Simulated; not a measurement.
# CH6AlGaGe at 4 levels of theory: results, times and hardware

CH6AlGaGe has 10 atoms, and is taken here as neutral and with spin multiplicity 1. A run at the CCSD(T)/def2-SVP level (126 basis functions) finished in 18 s, on 2 threads of an Arm Neoverse V2.

Neighbour distances include: Al–Ge 2.50 Å, Ga–C 2.07 Å, Al–C 1.93 Å, Ge–H 1.55 to 1.56 Å. Single points, computed with an electronic-structure code. Hardware for each run: 2 threads of an Arm Neoverse V2.

| Method | Basis | Energy (hartree) | Correlation energy (hartree) | HOMO–LUMO gap (eV) | Dipole (D) | Wall time | Notes |
| --- | --- | --- | --- | --- | --- | --- | --- |
| PBE0 | def2-TZVPD (242 functions) | −4285.32376 | – | 4.14 | 2.02 | 13 s | also forces |
| MP2 | def2-TZVPP (253 functions) | −4282.62200 | −0.71960 | – | – | 11 s | 24 frozen orbitals |
| CCSD(T) | def2-SVP (126 functions) | −4281.95203 | −0.69076 | – | – | 18 s | 24 frozen orbitals |

No ratio to PBE0/def2-TZVPD is drawn for MP2/def2-TZVPP or CCSD(T)/def2-SVP, since the runs differ in settings.

Another geometry was used too. Neighbour distances include: Al–Ge 2.47 Å, Ga–C 2.22 Å, Al–C 1.95 Å, Ge–H 1.52 to 1.57 Å. Single point, computed with an electronic-structure code. Settings: def2-SVP (126 functions); no search from other starts. r²SCAN-D4 took 2.5 s on 2 threads of an Arm Neoverse V2. Result: energy −4285.28064 hartree.

The CCSD(T)/def2-SVP run was launched with `dft run input.yaml --threads 2 --pin off --max-ram 4350MiB --events-out events.jsonl --progress --plain --runs-dir runs`.

Times are wall-clock times, each measured once on a host shared with other jobs, which makes it rough. The program was a development build of December 2026, and later builds may differ in speed. Unless noted, its times include a search for a lower state from other starts. Results belong to these settings; their convergence is not shown here.
